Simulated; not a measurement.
# What PBE and HSE06 cost for AlBN2

The system is a crystal of composition AlBN2. A run at the HSE06 level (8 atoms, 6×4×4 k mesh) finished in 58 s, on 4 threads of an Arm Neoverse V1.

Cell: 8 atoms, space group Pmn2_1, edges of 2.830, 5.017 and 4.516 Å, angles of 90°, 8.01 Å³ per atom. Single points with forces, stress and bands on a path, run with an electronic-structure code. Settings: no spin polarisation. Each one ran with 4 threads of an Arm Neoverse V1.

| Method | Basis | k mesh | Gap (eV) | Pressure (GPa) | Largest force (eV/Å) | Wall time | Notes |
| --- | --- | --- | --- | --- | --- | --- | --- |
| PBE | PAW, 420 eV | 10×6×6 | 4.32 | 4.8 | 0.240 | 7.4 s |  |
| r²SCAN | PAW, 500 eV | 10×6×6 | 4.90 | 0.0 | 0.003 | 11 s |  |
| HSE06 | PAW, 420 eV | 6×4×4 | 5.62 | −2.2 | 0.124 | 58 s | also fields on a grid |
| PBE0 | PAW, 420 eV | 6×4×4 | 6.37 | −2.2 | 0.115 | 58 s |  |

No ratio to PBE is drawn for r²SCAN, HSE06 or PBE0, since the runs differ in settings.

Starting cell: 8 atoms, space group Pmn2_1, edges of 2.842, 5.055 and 4.537 Å, angles of 90°, 8.15 Å³ per atom. Relaxation of cell and atoms, computed with an electronic-structure code. Further output: fields on a grid. Settings: plane waves to 500 eV with PAW; an 8×4×6 k mesh; no spin polarisation. r²SCAN took 36 s on 4 threads of an Arm Neoverse V1. Result: relaxed volume 8.01 Å³/atom, gap 4.90 eV.

The HSE06 run was launched with `dft run input.yaml --threads 4 --pin off --max-ram 6451MiB --backend cpu --events-out ev --progress --plain --runs-dir out`.

Each time is the wall time of a single run on a host shared with other jobs, which makes it rough. The program was a development build of December 2026, and later builds may differ in speed. Gaps are read on the k mesh, which can miss the band edges. The results hold for the settings shown, and need not be converged.
